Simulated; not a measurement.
# The cost of calculations on AlSiH3OClF

AlSiH3OClF has 8 atoms, and is taken here as neutral and with spin multiplicity 1. A run at the r²SCAN-D4/def2-SVP level (97 basis functions) took 5.7 s, on 1 thread of an AMD EPYC (Zen 3). Every run below took under ten seconds.

Neighbour distances include: Al–F 1.70 Å, Si–O 1.52 Å, Al–O 1.83 Å, Cl–H 1.29 Å. No bond of normal length joins AlSiH2OF and HCl, which come within 1.74 Å. Single points, run with an electronic-structure code. Each one ran with 1 thread of an AMD EPYC (Zen 3).

| Method | Basis | Energy (hartree) | HOMO–LUMO gap (eV) | Wall time | Notes |
| --- | --- | --- | --- | --- | --- |
| r²SCAN-D4 | def2-SVP (97 functions) | −1168.50017 | 2.53 | 5.7 s | no search from other starts |
| HF | STO-3G (40 functions) | −1152.87785 | – | 0.73 s |  |

No cost ratio is given, since the runs differ in settings.

The r²SCAN-D4/def2-SVP run was launched with `dft run input.yaml --threads 1 --pin off --max-ram 2610MiB --events-out events.jsonl --progress --plain --runs-dir runs`.

Each time is the wall time of a single run on a shared host, where other jobs can slow it. The program was a development build of December 2026, and later builds may differ in speed. Unless noted, its times include a search for a lower state from other starts. Results belong to these settings; their convergence is not shown here.
